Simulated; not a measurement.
# C5H6O3S: results and run times by method

C5H6O3S (SMILES O=C1CC=CS(=O)(=O)C1) has 15 atoms, and is taken here as neutral and with spin multiplicity 3, which need not be its ground state. A run at the PBE0/def2-SVPD level (244 basis functions) finished in 40 s, on 2 threads of an Intel Xeon at 2.7 GHz. Every run below took under a minute.

Neighbour distances include: S–O 1.46 Å, C–S 1.77 to 1.80 Å, C–O 1.20 Å, C–C 1.33 to 1.52 Å. Single point, computed with an electronic-structure code. Settings: def2-SVPD (244 functions); unrestricted. PBE0 took 40 s on 2 threads of an Intel Xeon at 2.7 GHz. Result: energy −816.77930 hartree.

Another geometry was used too. Neighbour distances include: S–O 1.43 Å, C–S 1.79 to 1.84 Å, C–O 1.20 Å, C–C 1.32 to 1.52 Å. Single point, computed with an electronic-structure code. Settings: def2-SVP (160 functions); unrestricted; no search from other starts. r²SCAN-D4 took 11 s on 2 threads of an Intel Xeon at 2.7 GHz. Result: energy −817.09422 hartree.

The PBE0/def2-SVPD run was launched with `dft run input.yaml --threads 2 --pin off --max-ram 5220MiB --events-out events.jsonl --progress --plain --runs-dir runs`.

Each time is the wall time of a single run on a shared host, where other jobs can slow it. The times of the program are those of a development build of December 2026. Unless noted, its times include a search for a lower state from other starts. The results hold for the settings shown, and need not be converged.
